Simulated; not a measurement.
What HF and r²SCAN cost for Si2PH3

Si2PH3 (SMILES [SiH][PH]#[SiH]) has 6 atoms, and is taken here as neutral and with spin multiplicity 1. A run at the r²SCAN-D4/def2-SVP level (69 basis functions) finished in 4.5 s, on 1 thread of an Intel Xeon at 2.5 GHz (Skylake/Cascade Lake).

Neighbour distances: Si–P 2.19 to 2.22 Å, P–H 1.39 Å, Si–H 1.50 Å. Single points, run with an electronic-structure code. Hardware for each run: 1 thread of an Intel Xeon at 2.5 GHz (Skylake/Cascade Lake).

Method     Basis                    Energy (hartree)  Wall time  Notes
r²SCAN-D4  def2-SVP (69 functions)  −921.66829        4.5 s      no search from other starts
HF         STO-3G (30 functions)    −909.73680        0.87 s

No ratio is drawn from the two times, since the runs differ in settings. A busy host probably lengthened the run of r²SCAN-D4/def2-SVP.

The r²SCAN-D4/def2-SVP run was launched with:
    dft run input.yaml --threads 1 --pin off --max-ram 2610MiB --events-out events.jsonl --progress --plain --runs-dir runs

Times are wall-clock times, each measured once on a host shared with other jobs, which makes it rough. The times of the program are those of a development build of December 2026. Unless noted, its times include a search for a lower state from other starts. Results belong to these settings; their convergence is not shown here.
